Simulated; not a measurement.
# How long does r²SCAN take for SO4?

The system is a crystal of composition SO4. A run at the r²SCAN level (10 atoms, 4×4×2 k mesh) took 20 s, on 1 thread of an Intel Xeon 6975P-C (Granite Rapids). Every run below took under ten minutes.

Cell: 10 atoms, space group Cc, edges of 4.985, 4.985 and 9.070 Å, angles of 108.5°, 108.5° and 58.6°, 17.92 Å³ per atom. Single points with forces and stress, run with an electronic-structure code. Settings: a 4×4×2 k mesh.
- PBEsol (plane waves to 420 eV with PAW; spin-polarised; also populations): 13 s on 2 threads of an AMD EPYC 7B13 (Zen 3); gap 0.18 eV, pressure −0.5 GPa, largest force 0.266 eV/Å, net moment 4.00 μB
- r²SCAN (plane waves to 500 eV with PAW; no spin polarisation): 20 s on 1 thread of an Intel Xeon 6975P-C (Granite Rapids); no gap, pressure −2.6 GPa, largest force 0.695 eV/Å

No ratio is drawn from the two times, since the runs differ in hardware and settings.

The starting cell is the same as above. Relaxation of cell and atoms, run with an electronic-structure code. Further output: populations. Settings: plane waves to 500 eV with PAW; a 4×4×2 k mesh; spin-polarised. r²SCAN took 5.9 min on 1 thread of an Intel Xeon 6975P-C (Granite Rapids). Result: relaxed volume 15.82 Å³/atom, gap 0.70 eV, net moment 4.00 μB.

The r²SCAN (single point) run was launched with `dft run input.yaml --threads 1 --pin off --max-ram 3072MiB --backend cpu --events-out ev --progress --plain --runs-dir out`.

Times are wall-clock times, each measured once on a host shared with other jobs, which makes it rough. The program was a development build of December 2026, and later builds may differ in speed. Gaps are read on the k mesh, which can miss the band edges. Some runs may not have reached the lowest state. The results hold for the settings shown, and need not be converged.
